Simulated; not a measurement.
# Timings for Si3N2: PBEsol and r²SCAN

The system is a crystal of composition Si3N2. A run at the r²SCAN level (5 atoms, 12×12×12 k mesh) needed 26 s, on 1 thread of an Arm Neoverse V1.

Starting cell: 5 atoms, space group R-3m, edges of 6.347 Å, angles of 23.2°, 6.99 Å³ per atom. Relaxation of cell and atoms, run with an electronic-structure code. Settings: plane waves to 420 eV with PAW; a 12×12×12 k mesh; no spin polarisation. PBEsol took 77 s on 1 thread of an Intel Xeon Platinum 8488C (Sapphire Rapids). Result: relaxed volume 10.08 Å³/atom, no gap.

Another cell: 5 atoms, space group R-3m, edges of 9.683 Å, angles of 17°, 13.51 Å³ per atom. Single point with forces and stress, computed with an electronic-structure code. Settings: plane waves to 500 eV with PAW; a 12×12×12 k mesh; no spin polarisation. r²SCAN took 26 s on 1 thread of an Arm Neoverse V1. Result: no gap, pressure −3.6 GPa, largest force 0.418 eV/Å.

The r²SCAN run was launched with `dft run input.yaml --threads 1 --pin off --max-ram 2560MiB --backend cpu --events-out ev --progress --plain --runs-dir out`.

Each time is the wall time of a single run on a shared host, where other jobs can slow it. The program was a development build of December 2026, and later builds may differ in speed. Results belong to these settings; their convergence is not shown here.
